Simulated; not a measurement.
CAlO: results and run times by method

CAlO has 3 atoms, and is taken here as neutral and with spin multiplicity 4, which need not be its ground state. A run at the CCSD(T)/def2-QZVPP level (184 basis functions) finished in 24 s, on 4 threads of an Arm Neoverse V1.

Neighbour distances: Al–C 1.85 Å, C–O 1.16 Å. Single points, computed with an electronic-structure code.

Method           Basis                       Energy (hartree)  Correlation energy (hartree)  Wall time  Hardware                                            Notes
LDA              cc-pVDZ (46 functions)      −353.71014        –                             0.45 s     1 thread, Arm Neoverse V2                           unrestricted
PBE              cc-pVDZ (46 functions)      −355.39719        –                             0.84 s     1 thread, Arm Neoverse V2                           unrestricted
r²SCAN           cc-pVDZ (46 functions)      −355.57654        –                             2.2 s      1 thread, Arm Neoverse V2                           unrestricted
HF               cc-pVDZ (46 functions)      −354.57596        –                             0.98 s     1 thread, Arm Neoverse V2                           unrestricted
B3LYP            cc-pVDZ (46 functions)      −355.66422        –                             1.1 s      1 thread, Arm Neoverse V2                           unrestricted
PBE0             cc-pVDZ (46 functions)      −355.41324        –                             1.2 s      1 thread, Arm Neoverse V2                           unrestricted
ωB97M-V          cc-pVDZ (46 functions)      −355.59722        –                             5.0 s      1 thread, Arm Neoverse V2                           unrestricted
B2PLYP           cc-pVDZ (46 functions)      −355.43027        –                             2.2 s      1 thread, Arm Neoverse V2                           7 frozen orbitals; unrestricted
MP2              cc-pVDZ (46 functions)      −354.89907        −0.32311                      0.42 s     1 thread, Arm Neoverse V2                           7 frozen orbitals; unrestricted
RPA@PBE          cc-pVDZ (46 functions)      −355.06271        −0.51641                      1.5 s      1 thread, Arm Neoverse V2                           7 frozen orbitals; unrestricted
SC-NEVPT2(13,8)  cc-pVDZ (46 functions)      −354.84755        –                             0.42 s     1 thread, Arm Neoverse V2                           frozen core; restricted open-shell; no search from other starts
CCSD(T)          cc-pVDZ (46 functions)      −354.92364        −0.34768                      1.9 s      1 thread, Arm Neoverse V2                           7 frozen orbitals; unrestricted
CCSD(T)          cc-pVTZ (94 functions)      −355.04377        −0.42690                      9.5 s      1 × NVIDIA H100 + 2 threads, AMD EPYC 7R13 (Zen 3)  7 frozen orbitals; unrestricted; also forces
CCSD(T)          def2-QZVPP (184 functions)  −355.08340        −0.45277                      24 s       4 threads, Arm Neoverse V1                          7 frozen orbitals; unrestricted
CCSDT            6-31G (31 functions)        −354.73048        −0.24930                      17 s       1 thread, Arm Neoverse V2                           no frozen orbitals; restricted open-shell
CCSDT(Q)         cc-pVDZ (46 functions)      −354.92639        −0.35043                      28 s       1 thread, Arm Neoverse V2                           7 frozen orbitals; unrestricted

No ratio to PBE/cc-pVDZ is drawn for the higher levels, because of different hardware or settings or searches for a lower state. CCSDT(Q)/cc-pVDZ lies 2.75 millihartree below CCSD(T)/cc-pVDZ.

The CCSD(T)/def2-QZVPP run was launched with:
    dft run in.yaml --threads 4 --pin off --events-out ev --progress --plain --max-ram 9574MiB

Times are wall-clock times, each measured once on a shared host, where other jobs can slow it. Other jobs may have used the GPU too. The times of the program are those of a development build of December 2026. Unless noted, its times include a search for a lower state from other starts. The results hold for the settings shown, and need not be converged.
